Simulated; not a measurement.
GaH2OCl2F: results and run times by method

GaH2OCl2F has 7 atoms, and is taken here as neutral and with spin multiplicity 1. A geometry optimisation at the PBE0-D4/def2-SVP level (106 basis functions) took 20 s, on 2 threads of an Intel Xeon 6975P-C (Granite Rapids).

Neighbour distances at the start: Ga–Cl 2.11 to 2.12 Å, Ga–F 1.73 Å, O–H 0.97 to 0.98 Å. No bond of normal length joins GaCl2F and H2O, which come within 2.12 Å. Geometry optimisation, computed with an electronic-structure code. Settings: def2-SVP (106 functions). PBE0-D4 took 20 s on 2 threads of an Intel Xeon 6975P-C (Granite Rapids). Result: energy −3020.31456 hartree, dipole 4.46 D.

Neighbour distances at the start: Ga–Cl 2.14 Å, Ga–F 1.78 Å, O–H 0.97 to 0.98 Å. No bond of normal length joins GaCl2F and H2O, which come within 2.18 Å. Geometry optimisation, run with an electronic-structure code. Settings: def2-SVP (106 functions). PBE took 24 s on 2 threads of an Arm Neoverse V1. Result: energy −3020.18764 hartree, dipole 3.94 D.

The PBE0-D4 run was launched with:
    dft run input.yaml --threads 2 --pin off --max-ram 3072MiB --backend cpu --events-out ev --progress --plain --runs-dir out

Times are wall-clock times, each measured once on a host shared with other jobs, which makes it rough. The times of the program are those of a development build of December 2026. Unless noted, its times include a search for a lower state from other starts. The results hold for the settings shown, and need not be converged.
